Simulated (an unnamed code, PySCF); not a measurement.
# What r²SCAN and CCSD(T) cost for C4H8N2SSi

C4H8N2SSi (SMILES Cn1ccnc1S[SiH3]) has 16 atoms, and is taken here as neutral and with spin multiplicity 1. A run at the CCSD(T)/def2-SVP level (160 basis functions) took 58 s in the unnamed code, on 4 threads of an Arm Neoverse V1.

Neighbour distances include: Si–S 2.17 Å, C–S 1.75 Å, C–N 1.31 to 1.44 Å, C–C 1.37 Å. Single points, run with the unnamed code. Hardware for each run: 4 threads of an Arm Neoverse V1.
- MP2 (def2-TZVPP, 382 functions; 16 frozen orbitals): 16 s; energy −952.97098 hartree, correlation energy −1.35335 hartree
- CCSD(T) (def2-SVP, 160 functions; 16 frozen orbitals): 58 s; energy −952.28284 hartree, correlation energy −1.19922 hartree

No cost ratio is given, since the runs differ in settings.

Another geometry was used too. Neighbour distances include: Si–S 2.25 Å, C–S 1.76 Å, C–N 1.35 to 1.45 Å, C–C 1.37 Å. The geometry need not be a minimum. NMR calculation, run with PySCF 2.14.0 (with in-house routines). Settings: pcSseg-1 (190 functions); density fitting; PBE0. Result: mean C shielding 73.5 ppm, mean H shielding 26.45 ppm, HOMO–LUMO gap 5.78 eV.

Another geometry was used too. Neighbour distances include: Si–S 2.20 Å, C–S 1.71 Å, C–N 1.32 to 1.43 Å, C–C 1.36 Å. Single point, run with the unnamed code. Settings: def2-SVP (160 functions); no search from other starts. r²SCAN-D4 took 3.3 s on 4 threads of an Arm Neoverse V1. Result: energy −953.81919 hartree.

The CCSD(T)/def2-SVP run was launched with `dft run input.yaml --threads 4 --pin off --max-ram 7830MiB --events-out events.jsonl --progress --plain --runs-dir runs`.

Times are wall-clock times, each measured once on a host shared with other jobs, which makes it rough. The times of the unnamed code are those of a development build of December 2026. Unless noted, its times include a search for a lower state from other starts. The results hold for the settings shown, and need not be converged.
